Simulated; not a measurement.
# Timings for ZnAl35N36: PBE, HSE06 and more

The system is a supercell of composition ZnAl35N36. A run at the HSE06 level (72 atoms, 1×1×1 shifted k mesh) took 5.1 min, on 8 threads of an Arm Neoverse V2, building on an earlier run. Every run below took under ten minutes.

Cell: 72 atoms, edges of 9.389, 9.389 and 10.035 Å, angles of 90°, 90° and 120°, 10.64 Å³ per atom. Single points with forces, run with an electronic-structure code. Settings: spin-polarised; total moment held. Each one ran with 8 threads of an Arm Neoverse V2.

| Method | Basis | k mesh | Gap (eV) | Largest force (eV/Å) | Net moment (μB) | Wall time | Notes |
| --- | --- | --- | --- | --- | --- | --- | --- |
| PBE | PAW (an earlier set), 420 eV | 2×2×2 shifted | 0.03 | 0.135 | 1.00 | 73 s | started from an earlier run; also populations, field gradients and analysis of states |
| r²SCAN | PAW (an earlier set), 500 eV | 1×1×1 shifted | 0.26 | 0.223 | 1.00 | 32 s |  |
| HSE06 | PAW (an earlier set), 420 eV | 1×1×1 shifted | 0.93 | 0.594 | 1.00 | 5.1 min | started from an earlier run; also populations, field gradients and analysis of states |

No ratio to PBE is drawn for r²SCAN or HSE06, since the runs differ in settings.

The HSE06 run was launched with `dft run input.yaml --threads 8 --pin off --max-ram 19783MiB --backend cpu --events-out ev --progress --plain --runs-dir out`.

Each time is the wall time of a single run on a host shared with other jobs, which makes it rough. The times of the program are those of a development build of December 2026. With spin, its times can include a search for a lower state. Gaps lie between the cell's highest filled and lowest empty level on the k mesh. The 1×1×1 mesh is coarse, and a denser one would cost more. Results belong to these settings; their convergence is not shown here.
